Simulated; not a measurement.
# The cost of calculations on GaSi2H2ClF2

GaSi2H2ClF2 has 8 atoms, and is taken here as neutral and with spin multiplicity 1. A run at the r²SCAN-D4/def2-SVP level (124 basis functions) finished in 1.5 s, on 2 threads of an Intel Xeon 6975P-C (Granite Rapids). Every run below took under ten seconds.

Neighbour distances include: Ga–Cl 2.76 Å, Ga–F 1.93 Å, Si–Cl 2.13 Å, Si–Si 2.31 Å. Single points, computed with an electronic-structure code. Each one ran with 2 threads of an Intel Xeon 6975P-C (Granite Rapids).
- r²SCAN-D4 (def2-SVP, 124 functions; no search from other starts): 1.5 s; energy −3164.13256 hartree, HOMO–LUMO gap 2.71 eV
- HF (STO-3G, 57 functions): 1.2 s; energy −3123.89273 hartree

No ratio is drawn from the two times, since the runs differ in settings.

The r²SCAN-D4/def2-SVP run was launched with `dft run input.yaml --threads 2 --pin off --max-ram 4350MiB --events-out events.jsonl --progress --plain --runs-dir runs`.

Times are wall-clock times, each measured once on a host shared with other jobs, which makes it rough. The times of the program are those of a development build of December 2026. Unless noted, its times include a search for a lower state from other starts. The results hold for the settings shown, and need not be converged.
